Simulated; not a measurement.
The cost of calculations on Ti4Si2

Ti4Si2 has 6 atoms, and is taken here with a charge of +1 and with spin multiplicity 2. A run at the MP2/def2-TZVP level (254 basis functions) needed 85 s, on 4 threads of an Arm Neoverse V1, building on an earlier run. Every run below took under five minutes.

Neighbour distances: Ti–Ti 2.51 to 2.64 Å, Ti–Si 2.44 to 2.54 Å, Si–Si 2.38 Å. Single points, run with an electronic-structure code. Settings: def2-TZVP (254 functions); unrestricted; no search from other starts; started from an earlier run. Each one ran with 4 threads of an Arm Neoverse V1.

Method      Energy (hartree)  Correlation energy (hartree)  Wall time  Notes
PBE-D4      −3975.41409       –                             25 s       also forces
r²SCAN-D4   −3976.35032       –                             2.4 min
HF          −3971.12454       –                             79 s
PBE0-D4     −3975.43103       –                             92 s
r²SCAN0-D4  −3976.16640       –                             3.6 min
MP2         −3972.51002       −1.38548                      85 s       30 frozen orbitals

No ratio to PBE-D4 is drawn for the higher levels, since the runs differ in settings. ⟨S²⟩ of the unrestricted determinant reaches 6.34, against 0.75 for a pure spin state.

The MP2 run was launched with:
    dft run in.yaml --threads 4 --pin off --events-out ev --progress --plain --max-ram 4787MiB

Each time is the wall time of a single run on a shared host, where other jobs can slow it. The times of the program are those of a development build of December 2026. The results hold for the settings shown, and need not be converged.
